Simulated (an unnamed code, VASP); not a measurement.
# How long does HSE06 take for BaBrF?

The system is a slab of composition BaBrF. A run at the HSE06 level (3 atoms, 6×6×1 k mesh) took 2.4 min in the unnamed code, on 4 threads of an Arm Neoverse V2.

Cell: 3 atoms, edges of 4.224, 4.224 and 31.238 Å, angles of 90°, 90° and 120°. Single points with forces, stress and bands on a path, computed with the unnamed code. Settings: no spin polarisation. Each one ran with 4 threads of an Arm Neoverse V2.

| Method | Basis | k mesh | Gap (eV) | Largest force (eV/Å) | Wall time | Notes |
| --- | --- | --- | --- | --- | --- | --- |
| PBE | PAW, 420 eV | 12×12×1 | 3.90 | 0.069 | 7.4 s |  |
| r²SCAN | PAW, 500 eV | 12×12×1 | 4.38 | 0.000 | 13 s |  |
| HF | PAW, 420 eV | 6×6×1 | 9.02 | 0.375 | 3.6 min | also fields on a grid |
| HSE06 | PAW, 420 eV | 6×6×1 | 4.93 | 0.062 | 2.4 min |  |
| PBE0 | PAW, 420 eV | 6×6×1 | 5.64 | 0.062 | 2.5 min |  |

No ratio to PBE is drawn for r²SCAN, HSE06 or PBE0, since the runs differ in settings.

The cell is the same as above. Single points with forces and stress, computed with VASP 6.6.1. Settings: no spin polarisation. Each one ran with 1 MPI rank on an AMD EPYC (Zen 5).

| Method | Basis | k mesh | Gap (eV) | Largest force (eV/Å) |
| --- | --- | --- | --- | --- |
| PBE | PAW (Ba_sv, Br, F), 520 eV | 12×12×1 | 3.93 | 0.147 |
| r²SCAN | PAW (Ba_sv, Br, F), 580 eV | 6×6×1 | 4.43 | 0.083 |
| PBE0 | PAW (Ba_sv, Br, F), 520 eV | 6×6×1 | 5.66 | 0.052 |

The starting cell is the same as above. Relaxation of the atoms and part of the cell, computed with the unnamed code. Settings: plane waves to 420 eV with PAW; a 6×6×1 k mesh; no spin polarisation. HSE06 took 6.8 min on 4 threads of an Arm Neoverse V2. Result: gap 5.00 eV.

Another structure of this composition, at the start: 3 atoms, edges of 4.248, 4.248 and 31.238 Å, angles of 90°, 90° and 120°. Relaxations of the atoms and part of the cell, run with the unnamed code. Settings: a 6×6×1 k mesh; no spin polarisation. Each run used 4 threads of an Arm Neoverse V2.

| Method | Basis | Gap (eV) | Wall time | Notes |
| --- | --- | --- | --- | --- |
| LDA | PAW, 420 eV | 3.73 | 14 s | also fields on a grid |
| r²SCAN | PAW, 500 eV | 4.38 | 30 s |  |

No ratio is drawn from the two times, since the runs differ in settings.

The HSE06 (single point) run was launched with `dft run input.yaml --threads 4 --pin off --max-ram 5529MiB --backend cpu --events-out ev --progress --plain --runs-dir out`.

Times are wall-clock times, each measured once on a shared host, where other jobs can slow it. The unnamed code was a development build of December 2026, and later builds may differ in speed. Gaps lie between the cell's highest filled and lowest empty level on the k mesh. Results belong to these settings; their convergence is not shown here.
